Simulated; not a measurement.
# The cost of calculations on CHF2SSi

CHF2SSi (SMILES F[Si](F)=C[S-]) has 6 atoms, and is taken here with a charge of −1 and with spin multiplicity 3, which need not be its ground state. A run at the CCSD(T)/def2-SVPD level (125 basis functions) finished in 84 s, on 2 threads of an Arm Neoverse V2. Every run below took under five minutes.

Neighbour distances: Si–F 1.71 to 1.72 Å, C–S 1.71 Å, Si–C 1.88 Å, C–H 1.11 Å. Single points, run with an electronic-structure code. Settings: unrestricted. Each run used 2 threads of an Arm Neoverse V2.
- MP2 (def2-TZVPPD, 233 functions; 13 frozen orbitals): 13 s; energy −924.94630 hartree, correlation energy −0.93487 hartree
- CCSD(T) (def2-SVPD, 125 functions; 13 frozen orbitals): 84 s; energy −924.29451 hartree, correlation energy −0.80248 hartree

No cost ratio is given, since the runs differ in settings.

Another geometry was used too. Neighbour distances: Si–F 1.72 to 1.73 Å, C–S 1.69 Å, Si–C 1.91 Å, C–H 1.12 Å. Single point, run with an electronic-structure code. Settings: def2-TZVPD (215 functions); unrestricted. PBE0 took 13 s on 2 threads of an Arm Neoverse V2. Result: energy −925.80883 hartree.

The CCSD(T)/def2-SVPD run was launched with `dft run input.yaml --threads 2 --pin off --max-ram 4350MiB --events-out events.jsonl --progress --plain --runs-dir runs`.

Times are wall-clock times, each measured once on a host shared with other jobs, which makes it rough. The times of the program are those of a development build of December 2026. Unless noted, its times include a search for a lower state from other starts. Results belong to these settings; their convergence is not shown here.
